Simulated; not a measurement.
# SnSi2H3OBr: results and run times by method

SnSi2H3OBr has 8 atoms, and is taken here as neutral and with spin multiplicity 1. A run at the CCSD(T)/def2-SVP level (123 basis functions) needed 24 s, on 2 threads of an Intel Xeon Platinum 8259CL (Cascade Lake). Every run below took under a minute.

Neighbour distances include: Sn–Br 3.13 Å, Sn–Si 2.74 to 2.87 Å, Sn–O 2.11 Å, Si–Br 2.37 Å. Single points, computed with an electronic-structure code. Settings: core potential. Each one ran with 2 threads of an Intel Xeon Platinum 8259CL (Cascade Lake).

| Method | Basis | Energy (hartree) | Correlation energy (hartree) | Wall time | Notes |
| --- | --- | --- | --- | --- | --- |
| MP2 | def2-TZVPP (255 functions) | −3441.45416 | −1.05875 | 19 s | 24 frozen orbitals |
| CCSD(T) | def2-SVP (123 functions) | −3440.52265 | −0.75806 | 24 s | 24 frozen orbitals |

No ratio is drawn from the two times, since the runs differ in settings.

The CCSD(T)/def2-SVP run was launched with `dft run input.yaml --threads 2 --pin off --max-ram 4350MiB --events-out events.jsonl --progress --plain --runs-dir runs`.

Each time is the wall time of a single run on a shared host, where other jobs can slow it. The times of the program are those of a development build of December 2026. Unless noted, its times include a search for a lower state from other starts. Results belong to these settings; their convergence is not shown here.
